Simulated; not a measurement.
# The cost of calculations on BSiNH3F

BSiNH3F (SMILES FB[NH+]=[SiH]) has 7 atoms, and is taken here with a charge of +1 and with spin multiplicity 2. A run at the CCSD(T)/def2-SVP level (75 basis functions) finished in 6.0 s, on 1 thread of an Intel Xeon 6975P-C (Granite Rapids). Every run below took under ten seconds.

Neighbour distances include: Si–N 1.68 Å, B–F 1.31 Å, B–N 1.49 Å, Si–H 1.50 Å. Single points, computed with an electronic-structure code. Settings: unrestricted. Hardware for each run: 1 thread of an Intel Xeon 6975P-C (Granite Rapids).
- PBE0 (def2-TZVPD, 184 functions; also forces): 6.0 s; energy −470.26340 hartree
- MP2 (def2-TZVPP, 177 functions; 8 frozen orbitals): 6.0 s; energy −469.76328 hartree, correlation energy −0.61968 hartree
- CCSD(T) (def2-SVP, 75 functions; 8 frozen orbitals): 6.0 s; energy −469.35202 hartree, correlation energy −0.53173 hartree

No ratio to PBE0/def2-TZVPD is drawn for MP2/def2-TZVPP or CCSD(T)/def2-SVP, since the runs differ in settings.

Another geometry was used too. Neighbour distances include: Si–N 1.70 Å, B–F 1.30 Å, B–N 1.45 Å, Si–H 1.46 Å. Single point, computed with an electronic-structure code. Settings: def2-SVP (75 functions); unrestricted; no search from other starts. r²SCAN-D4 took 3.0 s on 1 thread of an Intel Xeon 6975P-C (Granite Rapids). Result: energy −470.14562 hartree.

The CCSD(T)/def2-SVP run was launched with `dft run input.yaml --threads 1 --pin off --max-ram 2610MiB --events-out events.jsonl --progress --plain --runs-dir runs`.

Each time is the wall time of a single run on a host shared with other jobs, which makes it rough. The program was a development build of December 2026, and later builds may differ in speed. Unless noted, its times include a search for a lower state from other starts. The results hold for the settings shown, and need not be converged.
